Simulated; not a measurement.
# Timings for C2H3NO: revPBE0 and B3LYP

C2H3NO has 7 atoms, and is taken here with a charge of −1 and with spin multiplicity 2. A run at the B3LYP-D4/x2c-TZVPPall level (166 basis functions) finished in 3.3 s, on 2 threads of an Arm Neoverse V2.

Neighbour distances include: C–O 1.16 Å, C–N 1.43 Å, C–C 1.32 Å, N–H 1.01 Å. Single points with forces, computed with an electronic-structure code. Settings: unrestricted. Each one ran with 2 threads of an Arm Neoverse V2.

| Method | Basis | Energy (hartree) | Wall time | Notes |
| --- | --- | --- | --- | --- |
| B3LYP-D4 | x2c-TZVPPall (166 functions) | −208.11366 | 3.3 s |  |
| revPBE0-D3(BJ)-ATM | def2-TZVP (142 functions) | −207.89195 | 2.1 s | density fitting |

No ratio is drawn from the two times, since the runs differ in settings.

The B3LYP-D4/x2c-TZVPPall run was launched with `dft run in.yaml --threads 2 --pin off --events-out ev --progress --plain --max-ram 4352MiB`.

Times are wall-clock times, each measured once on a shared host, where other jobs can slow it. The program was a development build of December 2026, and later builds may differ in speed. Unless noted, its times include a search for a lower state from other starts. Results belong to these settings; their convergence is not shown here.
